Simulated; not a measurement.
# The cost of calculations on AuSi127

The system is a supercell of composition AuSi127 with a charge of −1 per cell. A run at the HSE06 level (128 atoms, 1×1×1 shifted k mesh) took 87 s, on one NVIDIA GB300 GPU and 8 threads of an Arm Neoverse V2.

Cell: 128 atoms, edges of 15.366 Å, angles of 60°, 20.04 Å³ per atom. Single points with forces, populations and analysis of states, run with an electronic-structure code. Settings: a 1×1×1 shifted k mesh; no spin polarisation; symmetry off. Each run used one NVIDIA GB300 GPU and 8 threads of an Arm Neoverse V2.

| Method | Basis | Gap (eV) | Largest force (eV/Å) | Wall time |
| --- | --- | --- | --- | --- |
| r²SCAN | PAW, 500 eV | 0.33 | 0.091 | 14 s |
| HSE06 | PAW, 420 eV | 0.65 | 0.167 | 87 s |

No cost ratio is given, since the runs differ in settings.

The HSE06 run was launched with `dft run in.yaml --threads 8 --pin off --max-ram 118750MiB --runs-dir r --events-out ev --progress --plain --backend cuda --devices 0,`.

Times are wall-clock times, each measured once on a shared host, where other jobs can slow it. Other jobs may have used the GPU too. The program was a development build of December 2026, and later builds may differ in speed. Gaps lie between the cell's highest filled and lowest empty level on the k mesh. The results hold for the settings shown, and need not be converged.
